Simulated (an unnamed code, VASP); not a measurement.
# What r²SCAN0 cost for CeRe2Mn2

The system is a crystal of composition CeRe2Mn2. A run at the r²SCAN0 level (5 atoms, 3×3×3 k mesh) finished in 4.0 min in the unnamed code, on 2 threads of an Arm Neoverse N1.

Cell: 5 atoms, space group I4/mmm, edges of 3.956, 3.956 and 6.025 Å, angles of 70.8°, 70.8° and 90°, 16.70 Å³ per atom. Single point with forces, stress, DOS, Bader charges, populations and fields on a grid, computed with the unnamed code. Settings: plane waves to 500 eV with PAW; a 3×3×3 k mesh; no spin polarisation. r²SCAN0 took 4.0 min on 2 threads of an Arm Neoverse N1. Result: gap 0.67 eV, pressure −0.9 GPa, largest force 3.508 eV/Å.

The forces show that the atoms are well away from equilibrium.

The cell is the same as above. Single point with forces and stress, computed with VASP 6.6.1. Settings: plane waves to 520 eV with PAW (Ce, Mn_pv, Re); a 6×6×6 k mesh; no spin polarisation. r²SCAN result: no gap, pressure 1.4 GPa, largest force 2.865 eV/Å.

The forces show that the atoms are well away from equilibrium.

The r²SCAN0 run was launched with `dft run input.yaml --threads 2 --pin off --max-ram 5120MiB --backend cpu --events-out ev --progress --plain --runs-dir out`.

Each time is the wall time of a single run on a shared host, where other jobs can slow it. The unnamed code was a development build of December 2026, and later builds may differ in speed. Gaps are read on the k mesh, which can miss the band edges. Results belong to these settings; their convergence is not shown here.
